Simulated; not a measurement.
# What r²SCAN and PBE0 cost for CH7Si2Zn

CH7Si2Zn has 11 atoms, and is taken here with a charge of +1 and with spin multiplicity 3, which need not be its ground state. A run at the PBE0/def2-TZVPD level (237 basis functions) needed 19 s, on 2 threads of an Intel Xeon 6975P-C (Granite Rapids). Every run below took under a minute.

Neighbour distances include: Zn–Si 2.50 Å, Si–Si 2.36 Å, Si–C 1.86 Å, Si–H 1.49 Å. Single point, run with an electronic-structure code. Settings: def2-TZVPD (237 functions); unrestricted. PBE0 took 19 s on 2 threads of an Intel Xeon 6975P-C (Granite Rapids). Result: energy −2399.82386 hartree.

Another geometry was used too. Neighbour distances include: Zn–Si 2.52 Å, Si–Si 2.40 Å, Si–C 1.90 Å, Si–H 1.46 to 1.48 Å. Single point, computed with an electronic-structure code. Settings: def2-SVP (116 functions); unrestricted; no search from other starts. r²SCAN-D4 took 2.6 s on 2 threads of an Intel Xeon 6975P-C (Granite Rapids). Result: energy −2399.76663 hartree.

The PBE0/def2-TZVPD run was launched with `dft run input.yaml --threads 2 --pin off --max-ram 4350MiB --events-out events.jsonl --progress --plain --runs-dir runs`.

Times are wall-clock times, each measured once on a shared host, where other jobs can slow it. The program was a development build of December 2026, and later builds may differ in speed. Unless noted, its times include a search for a lower state from other starts. The results hold for the settings shown, and need not be converged.
